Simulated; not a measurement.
What HF and r²SCAN cost for C3H6FIn

C3H6FIn (SMILES [F][InH][CH]1CC1) has 11 atoms, and is taken here as neutral and with spin multiplicity 1. A run at the r²SCAN-D4/def2-SVP level (112 basis functions) took 5.7 s, on 2 threads of an AMD EPYC (Zen 3). Every run below took under ten seconds.

Neighbour distances include: In–F 1.97 Å, In–C 2.21 Å, C–C 1.49 to 1.50 Å, In–H 1.73 Å. Single points, computed with an electronic-structure code. Each one ran with 2 threads of an AMD EPYC (Zen 3).

Method     Basis                     Energy (hartree)  Wall time  Notes
r²SCAN-D4  def2-SVP (112 functions)  −407.66218        5.7 s      no search from other starts; core potential
HF         STO-3G (53 functions)     −5896.58109       2.0 s

No cost ratio is given, since the runs differ in settings.

The r²SCAN-D4/def2-SVP run was launched with:
    dft run input.yaml --threads 2 --pin off --max-ram 4350MiB --events-out events.jsonl --progress --plain --runs-dir runs

Each time is the wall time of a single run on a shared host, where other jobs can slow it. The program was a development build of December 2026, and later builds may differ in speed. Unless noted, its times include a search for a lower state from other starts. The results hold for the settings shown, and need not be converged.
